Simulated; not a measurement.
# Timings for EuGa2Al2: PBE, HSE06 and more

The system is a crystal of composition EuGa2Al2. A run at the HSE06 level (5 atoms, 8×8×8 k mesh) took 9.7 min, on 4 threads of an Arm Neoverse V2, building on an earlier run. Every run below took under ten minutes.

Starting cell: 5 atoms, space group I4/mmm, edges of 6.305 Å, angles of 139.5°, 139.5° and 58.5°, 20.91 Å³ per atom. Relaxations of cell and atoms, run with an electronic-structure code. Further output: populations and fields on a grid. Settings: a 14×14×14 k mesh; spin-polarised.

| Method | Basis | Relaxed volume (Å³/atom) | Gap (eV) | Net moment (μB) | Wall time | Hardware | Notes |
| --- | --- | --- | --- | --- | --- | --- | --- |
| LDA+U | PAW, 420 eV | 19.90 | none | 7.01 | 3.6 min | 4 threads, Arm Neoverse V2 | U = 6 eV on Eu |
| PBE+U | PAW, 420 eV | 21.61 | none | 7.02 | 4.1 min | 4 threads, Arm Neoverse V2 | U = 6 eV on Eu |
| r²SCAN | PAW, 500 eV | 20.78 | none | 6.89 | 6.7 min | 4 threads, Intel Xeon Platinum 8375C (Ice Lake) |  |

No ratio to PBE+U is drawn for r²SCAN, since the runs differ in hardware and settings.

Another cell: 5 atoms, space group I4/mmm, edges of 6.343 Å, angles of 140.1°, 140.1° and 57.7°, 20.85 Å³ per atom. Single points with forces, stress and populations, computed with an electronic-structure code. Settings: plane waves to 420 eV with PAW; an 8×8×8 k mesh. Each one ran with 4 threads of an Arm Neoverse V2.

| Method | Gap (eV) | Pressure (GPa) | Largest force (eV/Å) | Net moment (μB) | Wall time | Notes |
| --- | --- | --- | --- | --- | --- | --- |
| PBE+U | none | −1.7 | 0.175 | – | 15 s | U = 6 eV on Eu; no spin polarisation |
| HSE06 | none | −0.7 | 0.017 | 7.05 | 9.7 min | spin-polarised; started from an earlier run; also fields on a grid |

No cost ratio is given, since the runs differ in settings.

The HSE06 run was launched with `dft run input.yaml --threads 4 --pin off --max-ram 7168MiB --backend cpu --events-out ev --progress --plain --runs-dir out`.

Times are wall-clock times, each measured once on a shared host, where other jobs can slow it. The times of the program are those of a development build of December 2026. With spin, its times can include a search for a lower state. Some runs may not have reached the lowest state. The results hold for the settings shown, and need not be converged.
